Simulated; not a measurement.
Sn32HO64 at 3 levels of theory: results, times and hardware

The system is a supercell of composition Sn32HO64. A run at the HSE06 level (97 atoms, 1×1×1 k mesh) finished in 19 s, on one NVIDIA H100 GPU and 4 threads of an AMD EPYC 7R13 (Zen 3).

Cell: 97 atoms, edges of 11.626, 11.626 and 13.654 Å, angles of 54°, 54° and 71.9°, 12.45 Å³ per atom. Single points with forces, computed with an electronic-structure code. Settings: spin-polarised; total moment held. Each one ran with one NVIDIA H100 GPU and 4 threads of an AMD EPYC 7R13 (Zen 3).

Method  Basis                         k mesh         Gap (eV)  Largest force (eV/Å)  Net moment (μB)  Wall time
PBE     PAW (an earlier set), 420 eV  1×1×1 shifted  0.02      0.032                 1.00             2.4 s
r²SCAN  PAW (an earlier set), 500 eV  1×1×1          0.05      0.427                 1.00             4.4 s
HSE06   PAW (an earlier set), 420 eV  1×1×1          0.23      0.594                 1.00             19 s

No ratio to PBE is drawn for r²SCAN or HSE06, since the runs differ in settings. At one k point in this cell, the results of HSE06 may be off.

Times are wall-clock times, each measured once on a host shared with other jobs, which makes it rough. Other jobs may have used the GPU too. The program was a development build of December 2026, and later builds may differ in speed. With spin, its times can include a search for a lower state. Gaps lie between the cell's highest filled and lowest empty level on the k mesh. The results hold for the settings shown, and need not be converged.
